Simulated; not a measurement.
Timings for Si2H3OCl2F: wPBEh and PBE0

Si2H3OCl2F has 9 atoms, and is taken here with a charge of +1 and with spin multiplicity 2. A run at the PBE0-D3(BJ)/ANO-RCC-VTZP level (238 basis functions) needed 66 s, on 4 threads of an Arm Neoverse V1. Every run below took under five minutes.

Neighbour distances: Si–Cl 2.02 Å, Si–F 1.57 Å, Si–O 1.59 to 1.65 Å, Si–H 1.48 Å. Single point with forces, computed with an electronic-structure code. Settings: ANO-RCC-VTZP (238 functions); unrestricted. PBE0-D3(BJ) took 66 s on 4 threads of an Arm Neoverse V1. Result: energy −1679.74950 hartree.

Another geometry was used too. Neighbour distances: Si–Cl 1.86 Å, Si–F 1.45 Å, Si–O 1.47 to 1.52 Å, Si–H 1.36 Å. The geometry need not be a minimum. Single point with forces, computed with an electronic-structure code. Settings: 6-31++G** (142 functions); unrestricted. wPBEh took 20 s on 4 threads of an Arm Neoverse V1. Result: energy −1675.28306 hartree.

The PBE0-D3(BJ)/ANO-RCC-VTZP run was launched with:
    dft run in.yaml --threads 4 --pin off --events-out ev --progress --plain --max-ram 10444MiB

Each time is the wall time of a single run on a host shared with other jobs, which makes it rough. The times of the program are those of a development build of December 2026. Unless noted, its times include a search for a lower state from other starts. Results belong to these settings; their convergence is not shown here.
